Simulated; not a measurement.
# CdZn3S4: results and run times by method

The system is a crystal of composition CdZn3S4. A run at the r²SCAN level (8 atoms, 8×8×8 k mesh) took 76 s, on 1 thread of an Intel Xeon at 2.7 GHz, building on an earlier run. Every run below took under five minutes.

Cell: 8 atoms, space group I-42m, edges of 6.800 Å, angles of 131.7°, 131.7° and 70.8°, 21.49 Å³ per atom. Single points, computed with an electronic-structure code. Settings: no spin polarisation.
- PBE (plane waves to 420 eV with PAW; 4×4×4 mesh; also forces and stress): 2.0 s on 4 threads of an Intel Xeon Platinum 8375C (Ice Lake); gap 1.68 eV, pressure 0.0 GPa, largest force 0.005 eV/Å
- r²SCAN (plane waves to 500 eV with PAW; 8×8×8 mesh; started from an earlier run; also analysis of states): 76 s on 1 thread of an Intel Xeon at 2.7 GHz; gap 2.19 eV

No cost ratio is given, since the runs differ in hardware and settings.

The r²SCAN run was launched with `dft run input.yaml --threads 1 --pin off --max-ram 2560MiB --backend cpu --events-out ev --progress --plain --runs-dir out`.

Each time is the wall time of a single run on a host shared with other jobs, which makes it rough. The program was a development build of December 2026, and later builds may differ in speed. Gaps are read on the k mesh, which can miss the band edges. Results belong to these settings; their convergence is not shown here.
